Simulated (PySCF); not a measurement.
# C8H11: results and run times by method

C8H11 (SMILES C1=CCC(C2CC2)[CH+]1) has 19 atoms, and is taken here with a charge of +1 and with spin multiplicity 1. A TDDFT calculation at the PBE0/def2-SVPD level (248 basis functions) took 49 s in PySCF, on 1 thread of an Arm Neoverse V1. Every run below took under a minute.

Neighbour distances: C–C 1.38 to 1.54 Å, C–H 1.08 to 1.10 Å. TDDFT calculations with polarisability, computed with PySCF 2.14.0 (with in-house routines). Settings: density fitting. Each run used 1 thread of an Arm Neoverse V1.

| Method | Basis | Lowest singlet excitation (eV) | HOMO–LUMO gap (eV) | Wall time | Notes |
| --- | --- | --- | --- | --- | --- |
| PBE0 | def2-SVPD (248 functions) | 2.90 | 4.01 | 49 s | 6 singlets and 2 triplets |
| ωB97X | 6-31G (94 functions) | 3.96 | 8.44 | 14 s | 1 singlet; Tamm–Dancoff |

No cost ratio is given, since the runs differ in settings.

Each time is the wall time of a single run on a shared host, where other jobs can slow it. The results hold for the settings shown, and need not be converged.
